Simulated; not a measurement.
# The cost of calculations on CH5AlOTe

CH5AlOTe (SMILES C[O+]1[AlH2-][Te]1) has 9 atoms, and is taken here as neutral and with spin multiplicity 1. A run at the r²SCAN-D4/def2-SVP level (97 basis functions) took 1.3 s, on 2 threads of an Intel Xeon 6975P-C (Granite Rapids). Every run below took under ten seconds.

Neighbour distances include: Al–Te 2.61 Å, Te–O 2.27 Å, Al–O 1.73 Å, C–O 1.40 Å. Single points, run with an electronic-structure code. Hardware for each run: 2 threads of an Intel Xeon 6975P-C (Granite Rapids).

| Method | Basis | Energy (hartree) | HOMO–LUMO gap (eV) | Wall time | Notes |
| --- | --- | --- | --- | --- | --- |
| r²SCAN-D4 | def2-SVP (97 functions) | −626.62707 | 1.13 | 1.3 s | no search from other starts; core potential |
| HF | STO-3G (51 functions) | −6900.32350 | – | 0.36 s |  |

No cost ratio is given, since the runs differ in settings.

The r²SCAN-D4/def2-SVP run was launched with `dft run input.yaml --threads 2 --pin off --max-ram 4350MiB --events-out events.jsonl --progress --plain --runs-dir runs`.

Each time is the wall time of a single run on a shared host, where other jobs can slow it. The program was a development build of December 2026, and later builds may differ in speed. Unless noted, its times include a search for a lower state from other starts. The results hold for the settings shown, and need not be converged.
